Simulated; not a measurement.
# How long does CCSD(T) take for CH5ClO2Zr?

CH5ClO2Zr (SMILES [CH3][Zr]([OH])([OH])[Cl]) has 10 atoms, and is taken here as neutral and with spin multiplicity 1. A run at the CCSD(T)/def2-TZVPP level (261 basis functions) finished in 5.9 min, on 4 threads of an Arm Neoverse V2. Every run below took under ten minutes.

Neighbour distances include: Zr–Cl 2.37 Å, Zr–O 1.91 Å, Zr–C 2.21 Å, O–H 0.95 Å. Single points, run with an electronic-structure code. Settings: core potential. Each run used 4 threads of an Arm Neoverse V2.

| Method | Basis | Energy (hartree) | Correlation energy (hartree) | HOMO–LUMO gap (eV) | Dipole (D) | Wall time | Notes |
| --- | --- | --- | --- | --- | --- | --- | --- |
| LDA | def2-TZVPP (261 functions) | −696.08347 | – | 4.49 | – | 1.4 s |  |
| revPBE-D4 | def2-TZVPP (261 functions) | −699.05525 | – | 4.62 | – | 2.3 s |  |
| B97M-V | def2-TZVPP (261 functions) | −698.99307 | – | 5.19 | – | 11 s |  |
| r²SCAN-D4 | def2-TZVPP (261 functions) | −699.04518 | – | 5.08 | 3.37 | 5.5 s | also forces |
| HSE06-D4 | def2-TZVPP (261 functions) | −698.75509 | – | 6.03 | – | 4.1 s |  |
| LC-ωPBE | def2-TZVPP (261 functions) | −698.92176 | – | 11.67 | – | 3.4 s |  |
| PBE0-D4 | def2-TZVPP (261 functions) | −698.77371 | – | 6.81 | – | 3.3 s |  |
| B2PLYP | def2-TZVPP (261 functions) | −698.79768 | – | – | – | 6.0 s | 8 frozen orbitals |
| MP2 | def2-QZVPP (472 functions) | −698.21946 | −1.32776 | – | – | 21 s | 8 frozen orbitals |
| RPA@PBE | def2-TZVPP (261 functions) | −698.66200 | −1.87296 | – | – | 6.0 s | 8 frozen orbitals |
| CCSD(T) | def2-TZVPP (261 functions) | −698.14833 | −1.28278 | – | – | 5.9 min | 8 frozen orbitals |

On like hardware and at like settings, B2PLYP/def2-TZVPP took about 4.3 times as long as LDA/def2-TZVPP, RPA@PBE/def2-TZVPP about 4.3 times and CCSD(T)/def2-TZVPP about 250 times. No ratio to LDA/def2-TZVPP is drawn for r²SCAN-D4/def2-TZVPP or MP2/def2-QZVPP, since the runs differ in settings.

The CCSD(T)/def2-TZVPP run was launched with `dft run in.yaml --threads 4 --pin off --events-out ev --progress --plain --max-ram 10444MiB`.

Times are wall-clock times, each measured once on a host shared with other jobs, which makes it rough. The times of the program are those of a development build of December 2026. Unless noted, its times include a search for a lower state from other starts. Results belong to these settings; their convergence is not shown here.
